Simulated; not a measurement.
CH4FNZn at 8 levels of theory: results, times and hardware

CH4FNZn (SMILES N[CH2][Zn][F]) has 8 atoms, and is taken here as neutral and with spin multiplicity 1. A run at the CCSD(T)/def2-TZVPP level (213 basis functions) took 91 s, on 4 threads of an Arm Neoverse V1. Every run below took under five minutes.

Neighbour distances include: Zn–F 1.76 Å, Zn–C 1.94 Å, C–N 1.46 Å, N–H 1.01 Å. Single points, run with an electronic-structure code. Hardware for each run: 4 threads of an Arm Neoverse V1.

Method     Basis                       Energy (hartree)  Correlation energy (hartree)  HOMO–LUMO gap (eV)  Dipole (D)  Wall time  Notes
PBE-D4     def2-TZVPP (213 functions)  −1974.12960       –                             4.18                3.65        2.0 s      also forces
r²SCAN-D4  def2-TZVPP (213 functions)  −1974.49616       –                             4.79                3.68        3.7 s      also forces
PBE0-D4    def2-TZVPP (213 functions)  −1974.15166       –                             6.41                –           2.3 s
ωB97M-V    def2-TZVPP (213 functions)  −1974.43923       –                             10.24               3.59        8.5 s      also forces
ωB97X-V    def2-TZVPP (213 functions)  −1974.37318       –                             10.69               –           5.5 s
B2PLYP     def2-TZVPP (213 functions)  −1974.19374       –                             –                   –           4.0 s      12 frozen orbitals
MP2        def2-QZVPP (391 functions)  −1973.27388       −1.24335                      –                   –           13 s       12 frozen orbitals
CCSD(T)    def2-TZVPP (213 functions)  −1973.13927       −1.16121                      –                   –           91 s       12 frozen orbitals

On like hardware and at like settings, r²SCAN-D4/def2-TZVPP took about 1.9 times as long as PBE-D4/def2-TZVPP, and ωB97M-V/def2-TZVPP about 4.3 times. No ratio to PBE-D4/def2-TZVPP is drawn for the other higher levels, since the runs differ in settings.

The CCSD(T)/def2-TZVPP run was launched with:
    dft run in.yaml --threads 4 --pin off --events-out ev --progress --plain --max-ram 10444MiB

Times are wall-clock times, each measured once on a host shared with other jobs, which makes it rough. The times of the program are those of a development build of December 2026. Unless noted, its times include a search for a lower state from other starts. Results belong to these settings; their convergence is not shown here.
